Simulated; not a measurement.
# The cost of calculations on BSnNH6OF

BSnNH6OF (SMILES [NH3+]B(F)[O][SnH3]) has 11 atoms, and is taken here with a charge of +1 and with spin multiplicity 3, which need not be its ground state. A run at the PBE0/def2-SVPD level (166 basis functions) finished in 74 s, on 2 threads of an Arm Neoverse V1.

Neighbour distances include: Sn–O 2.11 Å, B–F 1.32 Å, B–O 1.29 Å, B–N 1.58 Å. Single point, computed with an electronic-structure code. Settings: def2-SVPD (166 functions); unrestricted; core potential. PBE0 took 74 s on 2 threads of an Arm Neoverse V1. Result: energy −471.77983 hartree.

Another geometry was used too. Neighbour distances include: Sn–O 2.12 Å, B–F 1.31 Å, B–O 1.26 Å, B–N 1.60 Å. Single point, computed with an electronic-structure code. Settings: def2-SVP (112 functions); unrestricted; no search from other starts; core potential. r²SCAN-D4 took 8.4 s on 2 threads of an Arm Neoverse V1. Result: energy −471.99252 hartree.

The PBE0/def2-SVPD run was launched with `dft run input.yaml --threads 2 --pin off --max-ram 4350MiB --events-out events.jsonl --progress --plain --runs-dir runs`.

Times are wall-clock times, each measured once on a host shared with other jobs, which makes it rough. The program was a development build of December 2026, and later builds may differ in speed. Unless noted, its times include a search for a lower state from other starts. Results belong to these settings; their convergence is not shown here.
